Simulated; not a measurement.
# How long does r²SCAN take for C4H10O2?

C4H10O2 (SMILES CC(C)OCO) has 16 atoms, and is taken here as neutral and with spin multiplicity 1. A run at the r²SCAN-D4/def2-SVP level (134 basis functions) needed 2.8 s, on 2 threads of an Arm Neoverse V2. Every run below took under ten seconds.

Neighbour distances: C–O 1.39 to 1.43 Å, C–C 1.52 to 1.53 Å, O–H 0.96 Å, C–H 1.09 to 1.10 Å. Single points, run with an electronic-structure code. Each one ran with 2 threads of an Arm Neoverse V2.

| Method | Basis | Energy (hartree) | Wall time | Notes |
| --- | --- | --- | --- | --- |
| r²SCAN-D4 | def2-SVP (134 functions) | −308.47732 | 2.8 s | no search from other starts |
| HF | STO-3G (40 functions) | −303.13201 | 0.20 s |  |

No cost ratio is given, since the runs differ in settings.

The r²SCAN-D4/def2-SVP run was launched with `dft run input.yaml --threads 2 --pin off --max-ram 4350MiB --events-out events.jsonl --progress --plain --runs-dir runs`.

Each time is the wall time of a single run on a host shared with other jobs, which makes it rough. The program was a development build of December 2026, and later builds may differ in speed. Unless noted, its times include a search for a lower state from other starts. Results belong to these settings; their convergence is not shown here.
